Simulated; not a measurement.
# What PBE and r²SCAN cost for Ta4In3

The system is a crystal of composition Ta4In3. A run at the r²SCAN level (7 atoms, 14×14×14 k mesh) needed 3.0 min, on 1 thread of an Intel Xeon Platinum 8375C (Ice Lake).

Cell: 7 atoms, space group I4/mmm, edges of 14.520 Å, angles of 167.1°, 167.1° and 18.3°, 21.83 Å³ per atom. Single points with forces and stress, run with an electronic-structure code. Settings: a 14×14×14 k mesh; no spin polarisation. Each one ran with 1 thread of an Intel Xeon Platinum 8375C (Ice Lake).

| Method | Basis | Gap (eV) | Pressure (GPa) | Largest force (eV/Å) | Wall time | Notes |
| --- | --- | --- | --- | --- | --- | --- |
| PBE | PAW, 420 eV | none | 0.0 | 0.000 | 5.8 min | also bands on a path, DOS, Bader charges, populations and fields on a grid |
| r²SCAN | PAW, 500 eV | none | −2.3 | 0.155 | 3.0 min |  |

No ratio is drawn from the two times, since the runs differ in settings.

The r²SCAN run was launched with `dft run input.yaml --threads 1 --pin off --max-ram 2560MiB --backend cpu --events-out ev --progress --plain --runs-dir out`.

Each time is the wall time of a single run on a shared host, where other jobs can slow it. The times of the program are those of a development build of December 2026. The results hold for the settings shown, and need not be converged.
